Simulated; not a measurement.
# The cost of calculations on Al32GeAs31

The system is a supercell of composition Al32GeAs31 with a charge of +1 per cell. A run at the HSE06 level (64 atoms, 1×1×1 shifted k mesh) finished in 45 s, on one NVIDIA GB200 GPU and 8 threads of an Arm Neoverse V2.

Cell: 64 atoms, edges of 11.348 Å, angles of 90°, 22.83 Å³ per atom. Single point with forces, populations and analysis of states, computed with an electronic-structure code. Settings: plane waves to 420 eV with PAW; a 1×1×1 shifted k mesh; spin-polarised; symmetry off. HSE06 took 45 s on one NVIDIA GB200 GPU and 8 threads of an Arm Neoverse V2. Result: largest force 0.387 eV/Å.

At one k point in this cell, the results of HSE06 may be off.

Starting cell: 64 atoms, edges of 11.348 Å, angles of 90°, 22.83 Å³ per atom. Its atoms' positions may differ from those above. Relaxation of the atoms, computed with an electronic-structure code. Further output: populations. Settings: plane waves to 420 eV with PAW; a 1×1×1 shifted k mesh; no spin polarisation; symmetry off. PBEsol took 16 s on one NVIDIA GB300 GPU and 8 threads of an Arm Neoverse V2. Result: gap 0.09 eV.

The HSE06 run was launched with `dft run in.yaml --threads 8 --pin off --max-ram 118750MiB --runs-dir r --events-out ev --progress --plain --backend cuda --devices 0, --max-vram 170GiB`.

Times are wall-clock times, each measured once on a host shared with other jobs, which makes it rough. Other jobs may have used the GPU too. The times of the program are those of a development build of December 2026. With spin, its times can include a search for a lower state. Gaps lie between the cell's highest filled and lowest empty level on the k mesh. The results hold for the settings shown, and need not be converged.
